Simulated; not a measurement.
# How long does HSE06 take for Ga3Al5N8?

The system is a crystal of composition Ga3Al5N8. A run at the HSE06 level (16 atoms, 6×6×2 k mesh) finished in 59 s, on 8 threads of an Arm Neoverse N1.

Cell: 16 atoms, space group P3m1, edges of 3.130, 3.130 and 20.532 Å, angles of 90°, 90° and 120°, 10.89 Å³ per atom. Single points, run with an electronic-structure code. Settings: plane waves to 420 eV with PAW (an earlier set); no spin polarisation. Each one ran with 8 threads of an Arm Neoverse N1.

| Method | k mesh | Gap (eV) | Wall time |
| --- | --- | --- | --- |
| PBE | 8×8×2 | 2.53 | 4.9 s |
| HSE06 | 6×6×2 | 3.80 | 59 s |

No ratio is drawn from the two times, since the runs differ in settings.

The HSE06 run was launched with `dft run input.yaml --threads 8 --pin off --max-ram 24576MiB --backend cpu --events-out ev --progress --plain --runs-dir out`.

Times are wall-clock times, each measured once on a host shared with other jobs, which makes it rough. The program was a development build of December 2026, and later builds may differ in speed. Gaps are read on the k mesh, which can miss the band edges. The results hold for the settings shown, and need not be converged.
